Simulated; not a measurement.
# Cd2Te: results and run times by method

Cd2Te has 3 atoms, and is taken here as neutral and with spin multiplicity 1. A run at the CCSD(T)/def2-TZVPP level (162 basis functions) took 41 s, on 4 threads of an Arm Neoverse V1, building on an earlier run. Every run below took under a minute.

Neighbour distances: Cd–Te 2.72 Å. Single points, computed with an electronic-structure code. Settings: no search from other starts; core potential; started from an earlier run. Each one ran with 4 threads of an Arm Neoverse V1.

| Method | Basis | Energy (hartree) | Correlation energy (hartree) | HOMO–LUMO gap (eV) | Wall time | Notes |
| --- | --- | --- | --- | --- | --- | --- |
| PBE-D4 | def2-TZVP (130 functions) | −603.61163 | – | 0.79 | 1.3 s | also forces |
| B97M-V | def2-TZVP (130 functions) | −603.57692 | – | 0.99 | 5.5 s |  |
| r²SCAN-D4 | def2-TZVP (130 functions) | −603.81481 | – | 0.97 | 2.8 s |  |
| LC-ωPBE | def2-TZVP (130 functions) | −603.62176 | – | 5.70 | 1.6 s |  |
| PBE0-D4 | def2-TZVP (130 functions) | −603.59711 | – | 2.20 | 1.7 s |  |
| ωB97M-V | def2-TZVP (130 functions) | −603.42460 | – | 5.54 | 6.5 s |  |
| B2PLYP | def2-TZVP (130 functions) | −603.13322 | – | – | 3.0 s | 4 frozen orbitals |
| MP2 | def2-TZVP (130 functions) | −602.23254 | −1.47815 | – | 1.5 s | 4 frozen orbitals |
| RPA@PBE | def2-TZVP (130 functions) | −602.58387 | −1.87617 | – | 3.2 s | 4 frozen orbitals |
| CCSD(T) | def2-TZVPP (162 functions) | −602.60539 | −1.85047 | – | 41 s | 4 frozen orbitals |

No ratio to PBE-D4/def2-TZVP is drawn for the higher levels, since the runs differ in settings.

The CCSD(T)/def2-TZVPP run was launched with `dft run in.yaml --threads 4 --pin off --events-out ev --progress --plain --max-ram 3916MiB`.

Times are wall-clock times, each measured once on a shared host, where other jobs can slow it. The program was a development build of December 2026, and later builds may differ in speed. The results hold for the settings shown, and need not be converged.
